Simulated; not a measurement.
# C2H4BFO: results and run times by method

C2H4BFO (SMILES OC1(F)BC1) has 9 atoms, and is taken here as neutral and with spin multiplicity 1. A run at the CCSD(T)/def2-TZVPP level (211 basis functions) finished in 1.7 min, on 2 threads of an AMD EPYC 7R32. Every run below took under five minutes.

Neighbour distances include: C–F 1.38 Å, C–O 1.36 Å, C–C 1.51 Å, B–C 1.54 Å. Single points, computed with an electronic-structure code. Hardware for each run: 2 threads of an AMD EPYC 7R32.

| Method | Basis | Energy (hartree) | Correlation energy (hartree) | HOMO–LUMO gap (eV) | Dipole (D) | Wall time | Notes |
| --- | --- | --- | --- | --- | --- | --- | --- |
| BLYP-D4 | def2-TZVPP (211 functions) | −278.51512 | – | 3.07 | – | 2.5 s |  |
| revPBE-D4 | def2-TZVPP (211 functions) | −278.50357 | – | 3.06 | – | 2.2 s |  |
| B97M-V | def2-TZVPP (211 functions) | −278.52701 | – | 3.70 | – | 7.5 s |  |
| r²SCAN-D4 | def2-TZVPP (211 functions) | −278.43099 | – | 3.61 | 2.17 | 4.7 s | also forces |
| HSE06-D4 | def2-TZVPP (211 functions) | −278.25821 | – | 4.65 | – | 3.1 s |  |
| PBE0-D4 | def2-TZVPP (211 functions) | −278.27228 | – | 5.44 | – | 2.9 s |  |
| ωB97X-V | def2-TZVPP (211 functions) | −278.48685 | – | 10.15 | – | 7.5 s |  |
| B2PLYP | def2-TZVPP (211 functions) | −278.37096 | – | – | – | 8.5 s | 5 frozen orbitals |
| MP2 | def2-QZVPP (405 functions) | −278.07152 | −0.97518 | – | – | 21 s | 5 frozen orbitals |
| RPA@PBE | def2-TZVPP (211 functions) | −278.45734 | −1.42842 | – | – | 6.0 s | 5 frozen orbitals |
| CCSD(T) | def2-TZVPP (211 functions) | −278.04884 | −0.96481 | – | – | 1.7 min | 5 frozen orbitals |

With matching settings and hardware, B2PLYP/def2-TZVPP took about 3.5 times as long as BLYP-D4/def2-TZVPP, RPA@PBE/def2-TZVPP about 2.4 times and CCSD(T)/def2-TZVPP about 41 times. No ratio to BLYP-D4/def2-TZVPP is drawn for r²SCAN-D4/def2-TZVPP or MP2/def2-QZVPP, since the runs differ in settings.

The CCSD(T)/def2-TZVPP run was launched with `dft run in.yaml --threads 2 --pin off --events-out ev --progress --plain --max-ram 4352MiB`.

Each time is the wall time of a single run on a shared host, where other jobs can slow it. The program was a development build of December 2026, and later builds may differ in speed. Unless noted, its times include a search for a lower state from other starts. The results hold for the settings shown, and need not be converged.
